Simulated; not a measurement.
What LDA and CCSD(T) cost for C3H6ClFO

C3H6ClFO (SMILES CC(Cl)OCF) has 12 atoms, and is taken here as neutral and with spin multiplicity 1. A run at the CCSD(T)/def2-TZVPP level (281 basis functions) took 97 s, on 4 threads of an Intel Xeon 6975P-C (Granite Rapids). Every run below took under five minutes.

Neighbour distances include: C–Cl 1.82 Å, C–F 1.38 Å, C–O 1.38 to 1.39 Å, C–C 1.50 Å. Single points, computed with an electronic-structure code. Each one ran with 4 threads of an Intel Xeon 6975P-C (Granite Rapids).

Method     Basis                       Energy (hartree)  Correlation energy (hartree)  HOMO–LUMO gap (eV)  Dipole (D)  Wall time  Notes
LDA        def2-TZVPP (281 functions)  −749.57809        –                             6.54                –           0.85 s
revPBE-D4  def2-TZVPP (281 functions)  −753.18071        –                             6.69                –           1.2 s
B97M-V     def2-TZVPP (281 functions)  −753.15521        –                             7.47                –           4.6 s
r²SCAN-D4  def2-TZVPP (281 functions)  −753.15519        –                             7.28                0.90        2.6 s      also forces
BHLYP-D4   def2-TZVPP (281 functions)  −753.19192        –                             11.72               –           2.0 s
HSE06-D4   def2-TZVPP (281 functions)  −752.84849        –                             8.45                –           2.0 s
PBE0-D4    def2-TZVPP (281 functions)  −752.87106        –                             9.25                –           1.9 s
PBE-QIDH   def2-TZVPP (281 functions)  −752.74208        –                             –                   –           3.6 s      10 frozen orbitals
MP2        def2-QZVPP (535 functions)  −752.33990        −1.28442                      –                   –           17 s       10 frozen orbitals
RPA@PBE    def2-TZVPP (281 functions)  −752.85121        −1.89289                      –                   –           3.5 s      10 frozen orbitals
CCSD(T)    def2-TZVPP (281 functions)  −752.30950        −1.27994                      –                   –           97 s       10 frozen orbitals

On like hardware and at like settings, PBE-QIDH/def2-TZVPP took about 2.9 times as long as revPBE-D4/def2-TZVPP, RPA@PBE/def2-TZVPP about 2.8 times and CCSD(T)/def2-TZVPP about 77 times. No ratio to revPBE-D4/def2-TZVPP is drawn for r²SCAN-D4/def2-TZVPP or MP2/def2-QZVPP, since the runs differ in settings.

The CCSD(T)/def2-TZVPP run was launched with:
    dft run in.yaml --threads 4 --pin off --events-out ev --progress --plain --max-ram 10444MiB

Each time is the wall time of a single run on a shared host, where other jobs can slow it. The program was a development build of December 2026, and later builds may differ in speed. Unless noted, its times include a search for a lower state from other starts. Results belong to these settings; their convergence is not shown here.
